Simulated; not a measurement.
# Timings for Ga32N31Br: PBEsol and HSE06

The system is a supercell of composition Ga32N31Br with a charge of −1 per cell. A run at the HSE06 level (64 atoms, 1×1×1 shifted k mesh) needed 46 s, on one NVIDIA GB300 GPU and 8 threads of an Arm Neoverse V2. Every run below took under a minute.

Cell: 64 atoms, edges of 8.996 Å, angles of 90°, 11.38 Å³ per atom. Single point with forces, populations and analysis of states, computed with an electronic-structure code. Settings: plane waves to 420 eV with PAW; a 1×1×1 shifted k mesh; spin-polarised; symmetry off. HSE06 took 46 s on one NVIDIA GB300 GPU and 8 threads of an Arm Neoverse V2. Result: gap 0.47 eV, largest force 0.298 eV/Å, net moment 1.00 μB.

At one k point in this cell, the results of HSE06 may be off.

Starting cell: 64 atoms, edges of 8.996 Å, angles of 90°, 11.38 Å³ per atom. Its atoms' positions may differ from those above. Relaxation of the atoms, computed with an electronic-structure code. Further output: populations. Settings: plane waves to 420 eV with PAW; a 1×1×1 shifted k mesh; spin-polarised; symmetry off. PBEsol took 21 s on one NVIDIA GB300 GPU and 8 threads of an Arm Neoverse V2. Result: gap 0.12 eV, net moment 1.00 μB.

The HSE06 run was launched with `dft run in.yaml --threads 8 --pin off --max-ram 118750MiB --runs-dir r --events-out ev --progress --plain --backend cuda --devices 0,`.

Times are wall-clock times, each measured once on a shared host, where other jobs can slow it. Other jobs may have used the GPU too. The program was a development build of December 2026, and later builds may differ in speed. With spin, its times can include a search for a lower state. Gaps lie between the cell's highest filled and lowest empty level on the k mesh. The 1×1×1 mesh is coarse, and a denser one would cost more. Results belong to these settings; their convergence is not shown here.
